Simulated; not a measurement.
# SiH2O3 at 6 levels of theory: results, times and hardware

SiH2O3 has 6 atoms, and is taken here as neutral and with spin multiplicity 1. A run at the CCSD(T)/def2-TZVPP level (163 basis functions) took 19 s, on 4 threads of an Arm Neoverse V1, building on an earlier run. Every run below took under a minute.

Neighbour distances: Si–O 1.63 to 1.66 Å, O–O 1.61 Å, Si–H 1.47 Å, O–H 0.97 Å. Single points, run with an electronic-structure code. Settings: no search from other starts; started from an earlier run. Each run used 4 threads of an Arm Neoverse V1.

| Method | Basis | Energy (hartree) | Correlation energy (hartree) | HOMO–LUMO gap (eV) | Dipole (D) | Wall time | Notes |
| --- | --- | --- | --- | --- | --- | --- | --- |
| PBE-D4 | def2-TZVP (142 functions) | −516.10347 | – | 2.93 | 2.46 | 0.90 s | also forces |
| r²SCAN-D4 | def2-TZVP (142 functions) | −516.34439 | – | 3.61 | – | 1.6 s |  |
| HF | def2-TZVP (142 functions) | −514.77708 | – | 15.14 | – | 0.50 s |  |
| HSE06-D4 | def2-TZVP (142 functions) | −516.09607 | – | 5.41 | – | 0.95 s |  |
| PBE0-D4 | def2-TZVP (142 functions) | −516.11207 | – | 6.21 | – | 1.1 s |  |
| CCSD(T) | def2-TZVPP (163 functions) | −515.65578 | −0.87678 | – | – | 19 s | 8 frozen orbitals |

No ratio to PBE-D4/def2-TZVP is drawn for the higher levels, since the runs differ in settings.

The CCSD(T)/def2-TZVPP run was launched with `dft run in.yaml --threads 4 --pin off --events-out ev --progress --plain --max-ram 3916MiB`.

Times are wall-clock times, each measured once on a shared host, where other jobs can slow it. The times of the program are those of a development build of December 2026. Results belong to these settings; their convergence is not shown here.
